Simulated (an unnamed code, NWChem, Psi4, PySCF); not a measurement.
C2H2F2: results and run times by method

C2H2F2 has 6 atoms, and is taken here with a charge of +1 and with spin multiplicity 2. A run at the CCSD(T)/aug-cc-pVDZ level (110 basis functions) needed 2.7 min in the unnamed code, on 1 thread of an Arm Neoverse V1.

Neighbour distances: C–F 1.31 Å, C–C 1.31 Å, C–H 1.08 Å. Single points, run with the unnamed code. Settings: aug-cc-pVDZ (110 functions); unrestricted. Each one ran with 1 thread of an Arm Neoverse V1.

Method   Energy (hartree)  Correlation energy (hartree)  Wall time  Notes
PBE      −276.43809        –                             11 s
revPBE   −276.64199        –                             9.3 s
r²SCAN   −276.59564        –                             21 s
HF       −275.43116        –                             4.5 s
HSE06    −276.42686        –                             15 s
PBE0     −276.43849        –                             13 s
ωB97M-V  −276.63858        –                             91 s
B2PLYP   −276.50199        –                             16 s       4 frozen orbitals
MP2      −276.06245        −0.63129                      5.4 s      4 frozen orbitals
RPA@PBE  −276.36593        −0.98686                      17 s       4 frozen orbitals
CCSD(T)  −276.10595        −0.67478                      2.7 min    4 frozen orbitals

No ratio to PBE is drawn for the higher levels, because of different settings or searches for a lower state. MP2 gives 94 % of the correlation energy of CCSD(T).

The geometry is the same as above. Single points, run with Psi4 1.11. Settings: aug-cc-pVDZ (110 functions); unrestricted.

Method      Energy (hartree)  Correlation energy (hartree)  Hardware                                               Notes
PBE         −276.43809        –                             1 thread, AMD EPYC (Zen 3)
r²SCAN      −276.59565        –                             1 thread, Intel Xeon Platinum 8488C (Sapphire Rapids)
HF          −275.43116        –                             1 thread, AMD EPYC 7R43 (Zen 3)                        also forces
ωB97M-V     −276.63858        –                             1 thread, Intel Xeon Platinum 8488C (Sapphire Rapids)
DSD-PBEP86  −276.24887        –                             1 thread, AMD EPYC 7R43 (Zen 3)                        4 frozen orbitals; density fitting for correlation
MP2         −276.06245        −0.63129                      1 thread, AMD EPYC 7R43 (Zen 3)                        4 frozen orbitals
MP3         −276.07422        −0.64305                      1 thread, AMD EPYC 7R43 (Zen 3)                        4 frozen orbitals

The geometry is the same as above. Single points, run with PySCF 2.14.0. Settings: aug-cc-pVDZ (110 functions); unrestricted. Each run used 1 thread of an Arm Neoverse V2.

Method  Energy (hartree)  Notes
PBE     −276.43809
r²SCAN  −276.59564
B3LYP   −276.71745
B2PLYP  −276.50199        4 frozen orbitals

The geometry is the same as above. Single points, computed with NWChem 7.3.0. Settings: aug-cc-pVDZ (110 functions); unrestricted.

Method  Energy (hartree)  Correlation energy (hartree)  Hardware                                               Notes
PBE     −276.43809        –                             1 thread, Intel Xeon Platinum 8488C (Sapphire Rapids)
M06-L   −276.68509        –                             1 thread, Intel Xeon 6975P-C (Granite Rapids)
HF      −275.43116        –                             1 thread, Intel Xeon Platinum 8488C (Sapphire Rapids)
B3LYP   −276.71745        –                             1 thread, Intel Xeon 6975P-C (Granite Rapids)
B2PLYP  −276.50199        –                             1 thread, AMD EPYC 7B13 (Zen 3)                        4 frozen orbitals
MP2     −276.06245        −0.63129                      1 thread, Intel Xeon Platinum 8488C (Sapphire Rapids)  4 frozen orbitals

The CCSD(T) run was launched with:
    dft run run.yaml --threads 1 --pin off --max-ram 3480MiB --events-out events.jsonl --progress --plain --runs-dir runs

Times are wall-clock times, each measured once on a host shared with other jobs, which makes it rough. The unnamed code was a development build of December 2026, and later builds may differ in speed. Unless noted, its times include a search for a lower state from other starts. Results belong to these settings; their convergence is not shown here.
